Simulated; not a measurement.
# Timings for CH4BrSn: r²SCAN, CCSD(T) and more

CH4BrSn (SMILES [CH2][SnH2][Br]) has 7 atoms, and is taken here as neutral and with spin multiplicity 2. A run at the CCSD(T)/def2-SVP level (92 basis functions) took 18 s, on 2 threads of an Intel Xeon Platinum 8488C (Sapphire Rapids). Every run below took under a minute.

Neighbour distances: Sn–Br 2.52 Å, Sn–C 2.11 Å, Sn–H 1.71 Å, C–H 1.10 Å. Single points, computed with an electronic-structure code. Settings: unrestricted; core potential. Each one ran with 2 threads of an Intel Xeon Platinum 8488C (Sapphire Rapids).

| Method | Basis | Energy (hartree) | Correlation energy (hartree) | Dipole (D) | Wall time | Notes |
| --- | --- | --- | --- | --- | --- | --- |
| PBE0 | def2-TZVPD (186 functions) | −2828.60496 | – | 2.77 | 7.8 s | also forces |
| MP2 | def2-TZVPP (185 functions) | −2826.71498 | −0.74374 | – | 6.0 s | 14 frozen orbitals |
| CCSD(T) | def2-SVP (92 functions) | −2826.10273 | −0.50412 | – | 18 s | 14 frozen orbitals |

No ratio to PBE0/def2-TZVPD is drawn for MP2/def2-TZVPP or CCSD(T)/def2-SVP, since the runs differ in settings.

Another geometry was used too. Neighbour distances: Sn–Br 2.50 Å, Sn–C 2.09 Å, Sn–H 1.68 Å, C–H 1.07 Å. Single point, computed with an electronic-structure code. Settings: def2-SVP (92 functions); unrestricted; no search from other starts; core potential. r²SCAN-D4 took 1.9 s on 2 threads of an Intel Xeon Platinum 8488C (Sapphire Rapids). Result: energy −2828.62767 hartree.

The CCSD(T)/def2-SVP run was launched with `dft run input.yaml --threads 2 --pin off --max-ram 4350MiB --events-out events.jsonl --progress --plain --runs-dir runs`.

Each time is the wall time of a single run on a shared host, where other jobs can slow it. The times of the program are those of a development build of December 2026. Unless noted, its times include a search for a lower state from other starts. The results hold for the settings shown, and need not be converged.
